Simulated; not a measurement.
# How long does r²SCAN take for CH4KN?

CH4KN has 7 atoms, and is taken here as neutral and with spin multiplicity 1. A run at the r²SCAN-D4/def2-SVP level (72 basis functions) finished in 1.9 s, on 1 thread of an Arm Neoverse V1. Every run below took under ten seconds.

Neighbour distances: K–C 3.42 Å, C–N 1.14 Å, K–H 1.81 Å, C–H 1.06 Å. No bond of normal length joins CH2KN, H and H, which come within 0.79 Å. Single points, run with an electronic-structure code. Each run used 1 thread of an Arm Neoverse V1.

| Method | Basis | Energy (hartree) | Wall time | Notes |
| --- | --- | --- | --- | --- |
| r²SCAN-D4 | def2-SVP (72 functions) | −694.80414 | 1.9 s | no search from other starts |
| HF | STO-3G (27 functions) | −686.34868 | 0.14 s |  |

No cost ratio is given, since the runs differ in settings.

The r²SCAN-D4/def2-SVP run was launched with `dft run input.yaml --threads 1 --pin off --max-ram 2610MiB --events-out events.jsonl --progress --plain --runs-dir runs`.

Each time is the wall time of a single run on a shared host, where other jobs can slow it. The program was a development build of December 2026, and later builds may differ in speed. Unless noted, its times include a search for a lower state from other starts. Results belong to these settings; their convergence is not shown here.
